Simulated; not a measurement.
Timings for C2H4Cl2Ge: BLYP, CCSD(T) and more

C2H4Cl2Ge (SMILES C=[CH][GeH]([Cl])[Cl]) has 9 atoms, and is taken here as neutral and with spin multiplicity 1. A run at the CCSD(T)/def2-TZVPP level (250 basis functions) finished in 3.5 min, on 4 threads of an Arm Neoverse V2. Every run below took under five minutes.

Neighbour distances include: Ge–Cl 2.15 Å, Ge–C 1.92 Å, C–C 1.33 Å, Ge–H 1.53 Å. Single points, computed with an electronic-structure code. Hardware for each run: 4 threads of an Arm Neoverse V2.

Method      Basis                       Energy (hartree)  Correlation energy (hartree)  HOMO–LUMO gap (eV)  Dipole (D)  Wall time  Notes
BLYP-D4     def2-TZVPP (250 functions)  −3076.17348       –                             5.25                –           2.1 s
revPBE-D4   def2-TZVPP (250 functions)  −3075.81573       –                             5.31                –           2.1 s
B97M-V      def2-TZVPP (250 functions)  −3075.52594       –                             5.85                –           10 s
r²SCAN-D4   def2-TZVPP (250 functions)  −3076.03168       –                             5.77                2.68        6.0 s      also forces
HSE06-D4    def2-TZVPP (250 functions)  −3075.47296       –                             6.71                –           4.2 s
PBE0-D4     def2-TZVPP (250 functions)  −3075.49284       –                             7.49                –           3.9 s
r²SCAN0-D4  def2-TZVPP (250 functions)  −3075.99917       –                             7.77                –           6.5 s
B2PLYP      def2-TZVPP (250 functions)  −3075.44722       –                             –                   –           6.0 s      21 frozen orbitals
MP2         def2-QZVPP (463 functions)  −3073.90377       −1.27098                      –                   –           23 s       21 frozen orbitals
RPA@PBE     def2-TZVPP (250 functions)  −3074.02671       −1.53571                      –                   –           5.5 s      21 frozen orbitals
CCSD(T)     def2-TZVPP (250 functions)  −3073.60223       −1.03989                      –                   –           3.5 min    21 frozen orbitals

On like hardware and at like settings, B2PLYP/def2-TZVPP took about 2.8 times as long as BLYP-D4/def2-TZVPP, RPA@PBE/def2-TZVPP about 2.6 times and CCSD(T)/def2-TZVPP about 97 times. No ratio to BLYP-D4/def2-TZVPP is drawn for r²SCAN-D4/def2-TZVPP or MP2/def2-QZVPP, since the runs differ in settings.

The CCSD(T)/def2-TZVPP run was launched with:
    dft run in.yaml --threads 4 --pin off --events-out ev --progress --plain --max-ram 10444MiB

Each time is the wall time of a single run on a shared host, where other jobs can slow it. The times of the program are those of a development build of December 2026. Unless noted, its times include a search for a lower state from other starts. The results hold for the settings shown, and need not be converged.
